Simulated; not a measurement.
# The cost of calculations on Rb2KGaF6

The system is a crystal of composition Rb2KGaF6. A relaxation of cell and atoms at the r²SCAN level (10 atoms, 6×6×6 k mesh) finished in 1.8 min, on 2 threads of an AMD EPYC (Zen 3).

Starting cell: 10 atoms, space group Fm-3m, edges of 6.192 Å, angles of 60°, 16.79 Å³ per atom. Relaxations of cell and atoms, run with an electronic-structure code. Settings: a 6×6×6 k mesh; no spin polarisation.

| Method | Basis | Relaxed volume (Å³/atom) | Gap (eV) | Wall time | Hardware |
| --- | --- | --- | --- | --- | --- |
| PBEsol | PAW, 420 eV | 16.99 | 6.10 | 46 s | 1 thread, AMD EPYC 7R43 (Zen 3) |
| r²SCAN | PAW, 500 eV | 16.98 | 7.11 | 1.8 min | 2 threads, AMD EPYC (Zen 3) |

No ratio is drawn from the two times, since the runs differ in hardware and settings.

The r²SCAN run was launched with `dft run input.yaml --threads 2 --pin off --max-ram 5120MiB --backend cpu --events-out ev --progress --plain --runs-dir out`.

Each time is the wall time of a single run on a host shared with other jobs, which makes it rough. The times of the program are those of a development build of December 2026. Gaps are read on the k mesh, which can miss the band edges. Results belong to these settings; their convergence is not shown here.
